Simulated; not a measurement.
How long does CCSD(T) take for BGeH3F2?

BGeH3F2 (SMILES F[B](F)[GeH3]) has 7 atoms, and is taken here as neutral and with spin multiplicity 1. A run at the CCSD(T)/def2-TZVP level (159 basis functions) took 51 s, on 2 threads of an AMD EPYC 7R43 (Zen 3). Every run below took under a minute.

Neighbour distances: B–Ge 2.07 Å, B–F 1.32 Å, Ge–H 1.53 to 1.54 Å. Single points, computed with an electronic-structure code. Each run used 2 threads of an AMD EPYC 7R43 (Zen 3).

Method   Basis                       Energy (hartree)  Correlation energy (hartree)  HOMO–LUMO gap (eV)  Dipole (D)  Wall time  Notes
PBE0     def2-TZVPD (198 functions)  −2303.05850       –                             7.98                0.86        5.4 s      also forces
CCSD(T)  def2-TZVP (159 functions)   −2301.77709       −0.89022                      –                   –           51 s       12 frozen orbitals

No cost ratio is given, since the runs differ in settings.

Another geometry was used too. Neighbour distances: B–Ge 2.02 Å, B–F 1.31 Å, Ge–H 1.49 Å. Single point, run with an electronic-structure code. Settings: def2-SVP (89 functions); no search from other starts. r²SCAN-D4 took 1.4 s on 2 threads of an AMD EPYC 7R43 (Zen 3). Result: energy −2302.89995 hartree, HOMO–LUMO gap 6.62 eV.

The CCSD(T)/def2-TZVP run was launched with:
    dft run input.yaml --threads 2 --pin off --max-ram 4350MiB --events-out events.jsonl --progress --plain --runs-dir runs

Times are wall-clock times, each measured once on a host shared with other jobs, which makes it rough. The program was a development build of December 2026, and later builds may differ in speed. Unless noted, its times include a search for a lower state from other starts. Results belong to these settings; their convergence is not shown here.
